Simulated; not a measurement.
# CH4ClZn: results and run times by method

CH4ClZn has 7 atoms, and is taken here as neutral and with spin multiplicity 2. A geometry optimisation at the PBE0-D4/def2-SVP level (83 basis functions) finished in 20 s, on 2 threads of an Arm Neoverse V2. Every run below took under a minute.

Neighbour distances at the start: Zn–Cl 2.20 Å, Zn–C 1.93 Å, C–H 1.10 Å. No bond of normal length joins CH3ClZn and H, which come within 2.57 Å. Geometry optimisation, run with an electronic-structure code. Settings: def2-SVP (83 functions); unrestricted. PBE0-D4 took 20 s on 2 threads of an Arm Neoverse V2. Result: energy −2279.18360 hartree, dipole 2.53 D.

Neighbour distances at the start: Zn–Cl 2.21 Å, Zn–C 1.98 Å, C–H 1.09 Å. No bond of normal length joins CH3ClZn and H, which come within 2.58 Å. Geometry optimisation, computed with an electronic-structure code. Settings: def2-SVP (83 functions); unrestricted. HF took 13 s on 2 threads of an Arm Neoverse V1. Result: energy −2277.05499 hartree, dipole 2.64 D.

The PBE0-D4 run was launched with `dft run input.yaml --threads 2 --pin off --max-ram 3072MiB --backend cpu --events-out ev --progress --plain --runs-dir out`.

Times are wall-clock times, each measured once on a shared host, where other jobs can slow it. The times of the program are those of a development build of December 2026. Unless noted, its times include a search for a lower state from other starts. Results belong to these settings; their convergence is not shown here.
